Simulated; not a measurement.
# The cost of calculations on H5O3

H5O3 (SMILES O.O.[OH]) has 8 atoms, and is taken here as neutral and with spin multiplicity 2. A geometry optimisation at the B3LYP-D4/def2-TZVPP level (163 basis functions) needed 41 s, on 4 threads of an Intel Xeon at 2.5 GHz (Skylake/Cascade Lake). Every run below took under five minutes.

Neighbour distances at the start: O–H 0.98 to 1.01 Å. No bond of normal length joins H2O, H2O and HO, which come within 1.68 Å. Geometry optimisations, run with an electronic-structure code. Settings: unrestricted.
- PBE-D4 (def2-SVP, 67 functions): 8.1 s on 2 threads of an Arm Neoverse V2; energy −228.18276 hartree, dipole 1.42 D
- r²SCAN-D4 (def2-TZVPP, 163 functions): 35 s on 4 threads of an Intel Xeon at 2.5 GHz (Skylake/Cascade Lake); energy −228.60662 hartree, dipole 1.29 D
- HF (6-31G*, 55 functions): 5.4 s on 2 threads of an Arm Neoverse V2; energy −227.43073 hartree, dipole 1.67 D
- B3LYP-D4 (def2-TZVPP, 163 functions): 41 s on 4 threads of an Intel Xeon at 2.5 GHz (Skylake/Cascade Lake); energy −228.72968 hartree, dipole 1.24 D
- PBE0-D4 (def2-TZVPP, 163 functions): 91 s on 4 threads of an Arm Neoverse V2; energy −228.47801 hartree, dipole 1.65 D

No ratio to PBE-D4/def2-SVP is drawn for r²SCAN-D4/def2-TZVPP, B3LYP-D4/def2-TZVPP or PBE0-D4/def2-TZVPP, since the runs differ in hardware and settings.

The B3LYP-D4/def2-TZVPP run was launched with `dft run input.yaml --threads 4 --pin off --max-ram 10240MiB --backend cpu --events-out ev --progress --plain --runs-dir out`.

Times are wall-clock times, each measured once on a shared host, where other jobs can slow it. The program was a development build of December 2026, and later builds may differ in speed. Unless noted, its times include a search for a lower state from other starts. Results belong to these settings; their convergence is not shown here.
